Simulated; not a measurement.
BSiNH5 at 6 levels of theory: results, times and hardware

BSiNH5 (SMILES [NH-]B[SiH3]) has 8 atoms, and is taken here with a charge of −1 and with spin multiplicity 1. A run at the CCSD(T)/def2-TZVPPD level (207 basis functions) took 48 s, on 2 threads of an Arm Neoverse V1. Every run below took under a minute.

Neighbour distances include: B–Si 2.04 Å, B–N 1.36 Å, Si–H 1.51 to 1.52 Å, N–H 1.02 Å. Single points, run with an electronic-structure code. Settings: def2-TZVPPD (207 functions). Each run used 2 threads of an Arm Neoverse V1.

Method     Energy (hartree)  Correlation energy (hartree)  HOMO–LUMO gap (eV)  Wall time  Notes
PBE-D4     −371.90876        –                             –                   2.3 s
r²SCAN-D4  −372.08982        –                             –                   4.0 s
B3LYP-D4   −372.21290        –                             –                   3.5 s
PBE0-D4    −371.94315        –                             4.90                3.0 s
ωB97M-V    −372.09943        –                             –                   10 s
CCSD(T)    −371.54228        −0.52960                      –                   48 s       7 frozen orbitals

On like hardware and at like settings, r²SCAN-D4 took about 1.8 times as long as PBE-D4, ωB97M-V about 4.4 times and CCSD(T) about 21 times.

The CCSD(T) run was launched with:
    dft run in.yaml --threads 2 --pin off --events-out ev --progress --plain --max-ram 4352MiB

Times are wall-clock times, each measured once on a shared host, where other jobs can slow it. The times of the program are those of a development build of December 2026. Unless noted, its times include a search for a lower state from other starts. The results hold for the settings shown, and need not be converged.
